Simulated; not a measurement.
# What r²SCAN and CCSD(T) cost for SiH3O

SiH3O (SMILES [OH2+][SiH]) has 5 atoms, and is taken here with a charge of +1 and with spin multiplicity 3, which need not be its ground state. A run at the CCSD(T)/def2-TZVPP level (115 basis functions) finished in 17 s, on 1 thread of an Arm Neoverse V1. Every run below took under a minute.

Neighbour distances: Si–O 1.91 Å, Si–H 1.46 Å, O–H 0.97 Å. Single points, run with an electronic-structure code. Settings: unrestricted. Each one ran with 1 thread of an Intel Xeon 6975P-C (Granite Rapids).
- r²SCAN-D4 (def2-SVP, 47 functions; no search from other starts): 0.82 s; energy −365.91942 hartree
- HF (STO-3G, 17 functions): 0.06 s; energy −360.92466 hartree

No ratio is drawn from the two times, since the runs differ in settings.

Another geometry was used too. Neighbour distances: Si–O 1.85 Å, Si–H 1.50 Å, O–H 0.98 Å. Single point, computed with an electronic-structure code. Settings: def2-TZVPP (115 functions); unrestricted. CCSD(T) (6 frozen orbitals) took 17 s on 1 thread of an Arm Neoverse V1. Result: energy −365.60192 hartree, correlation energy −0.34697 hartree.

The CCSD(T)/def2-TZVPP run was launched with `dft run input.yaml --threads 1 --pin off --max-ram 2610MiB --events-out events.jsonl --progress --plain --runs-dir runs`.

Each time is the wall time of a single run on a host shared with other jobs, which makes it rough. The program was a development build of December 2026, and later builds may differ in speed. Unless noted, its times include a search for a lower state from other starts. Results belong to these settings; their convergence is not shown here.
